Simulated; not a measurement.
# KPNH3Se at 3 levels of theory: results, times and hardware

KPNH3Se has 7 atoms, and is taken here as neutral and with spin multiplicity 1. A run at the CCSD(T)/def2-SVP level (103 basis functions) took 7.2 s, on 2 threads of an Arm Neoverse V2. Every run below took under ten seconds.

Neighbour distances include: K–Se 3.02 Å, P–Se 2.26 Å, K–P 3.14 Å, P–N 1.74 Å. Single points, run with an electronic-structure code. Each run used 2 threads of an Arm Neoverse V2.
- MP2 (def2-TZVPP, 196 functions; 20 frozen orbitals): 4.5 s; energy −3396.85404 hartree, correlation energy −0.80677 hartree
- CCSD(T) (def2-SVP, 103 functions; 20 frozen orbitals): 7.2 s; energy −3396.09980 hartree, correlation energy −0.62030 hartree

No cost ratio is given, since the runs differ in settings.

Another geometry was used too. Neighbour distances include: K–Se 2.88 Å, P–Se 2.22 Å, K–P 3.25 Å, P–N 1.69 Å. Single point, computed with an electronic-structure code. Settings: def2-SVP (103 functions); no search from other starts. r²SCAN-D4 took 1.9 s on 2 threads of an Arm Neoverse V2. Result: energy −3398.84002 hartree.

The CCSD(T)/def2-SVP run was launched with `dft run input.yaml --threads 2 --pin off --max-ram 4350MiB --events-out events.jsonl --progress --plain --runs-dir runs`.

Times are wall-clock times, each measured once on a shared host, where other jobs can slow it. The program was a development build of December 2026, and later builds may differ in speed. Unless noted, its times include a search for a lower state from other starts. Results belong to these settings; their convergence is not shown here.
